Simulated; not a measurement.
What r²SCAN and CCSD(T) cost for C3H7F3O2Si

C3H7F3O2Si (SMILES COCOC(F)[SiH](F)F) has 16 atoms, and is taken here as neutral and with spin multiplicity 1. A run at the CCSD(T)/def2-SVP level (165 basis functions) took 1.9 min, on 4 threads of an Arm Neoverse V1.

Neighbour distances include: Si–F 1.61 to 1.62 Å, Si–C 1.89 Å, C–F 1.38 Å, C–O 1.37 to 1.42 Å. Single points, run with an electronic-structure code. Each run used 4 threads of an Arm Neoverse V1.

Method   Basis                       Energy (hartree)  Correlation energy (hartree)  Wall time  Notes
MP2      def2-TZVPP (388 functions)  −856.86506        −1.83951                      18 s       13 frozen orbitals
CCSD(T)  def2-SVP (165 functions)    −855.73088        −1.51391                      1.9 min    13 frozen orbitals

No ratio is drawn from the two times, since the runs differ in settings.

Another geometry was used too. Neighbour distances include: Si–F 1.60 Å, Si–C 1.91 Å, C–F 1.39 Å, C–O 1.38 to 1.42 Å. Single point, run with an electronic-structure code. Settings: def2-SVP (165 functions); no search from other starts. r²SCAN-D4 took 2.5 s on 4 threads of an Arm Neoverse V1. Result: energy −857.27085 hartree.

The CCSD(T)/def2-SVP run was launched with:
    dft run input.yaml --threads 4 --pin off --max-ram 7830MiB --events-out events.jsonl --progress --plain --runs-dir runs

Times are wall-clock times, each measured once on a shared host, where other jobs can slow it. The program was a development build of December 2026, and later builds may differ in speed. Unless noted, its times include a search for a lower state from other starts. Results belong to these settings; their convergence is not shown here.
